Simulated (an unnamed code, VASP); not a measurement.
# How long does HSE06 take for SnSi7?

The system is a periodic cell of composition SnSi7. A run at the HSE06 level (64 atoms, 1×1×1 k mesh) finished in 4.7 min in VASP, on one NVIDIA H100 GPU and 1 MPI rank on an Intel Xeon Platinum 8481C (Sapphire Rapids).

Cell: 64 atoms, edges of 11.140 Å, angles of 90°, 21.60 Å³ per atom. Single point with forces and stress, run with VASP 6.6.1. Settings: plane waves to 520 eV with PAW (Si, Sn_d); a 1×1×1 k mesh; no spin polarisation. HSE06 (PRECFOCK = Fast) took 4.7 min on one NVIDIA H100 GPU and 1 MPI rank on an Intel Xeon Platinum 8481C (Sapphire Rapids). Result: gap 0.71 eV, pressure 0.4 GPa, largest force 0.089 eV/Å.

The time of HSE06 includes a first step with PBE, which took 44 s.

Starting cell: 64 atoms, space group P1, edges of 11.131 Å, angles of 90°, 21.55 Å³ per atom. Relaxation of the atoms and part of the cell, computed with the unnamed code. Further output: populations. Settings: plane waves to 420 eV with PAW; a 1×1×1 shifted k mesh; no spin polarisation; PBEsol. Result: relaxed volume 21.60 Å³/atom, gap 0.78 eV.

Each step of the HSE06 run was launched with `mpirun -np 1 vasp_gam > vasp.out`.

Each time is the wall time of a single run on a shared host, where other jobs can slow it. Other jobs may have used the GPU too. The unnamed code was a development build of December 2026. Gaps are read on the k mesh, which can miss the band edges. Results belong to these settings; their convergence is not shown here.
